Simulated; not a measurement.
# Zn48AlO48: results and run times by method

The system is a supercell of composition Zn48AlO48 with a charge of +1 per cell. A run at the HSE06 level (97 atoms, 1×1×1 k mesh) finished in 24 s, on one NVIDIA H100 GPU and 4 threads of an AMD EPYC 7R13 (Zen 3), building on an earlier run. Every run below took under a minute.

Cell: 97 atoms, edges of 11.362, 11.362 and 10.588 Å, angles of 90°, 90° and 120°, 12.20 Å³ per atom. Single points with forces, run with an electronic-structure code. Settings: a 1×1×1 k mesh; no spin polarisation. Each run used one NVIDIA H100 GPU and 4 threads of an AMD EPYC 7R13 (Zen 3).

| Method | Basis | Gap (eV) | Largest force (eV/Å) | Wall time | Notes |
| --- | --- | --- | --- | --- | --- |
| PBE | PAW (an earlier set), 420 eV | 2.55 | 0.014 | 4.5 s | started from an earlier run |
| r²SCAN | PAW (an earlier set), 500 eV | 2.58 | 0.178 | 5.3 s |  |
| HSE06 | PAW (an earlier set), 420 eV | 2.75 | 0.215 | 24 s | started from an earlier run; also populations and analysis of states |

No ratio to PBE is drawn for r²SCAN or HSE06, since the runs differ in settings. The gap is 0.20 eV wider with HSE06 than with PBE. At one k point in this cell, the results of HSE06 may be off.

Times are wall-clock times, each measured once on a shared host, where other jobs can slow it. Other jobs may have used the GPU too. The program was a development build of December 2026, and later builds may differ in speed. Gaps lie between the cell's highest filled and lowest empty level on the k mesh. Results belong to these settings; their convergence is not shown here.
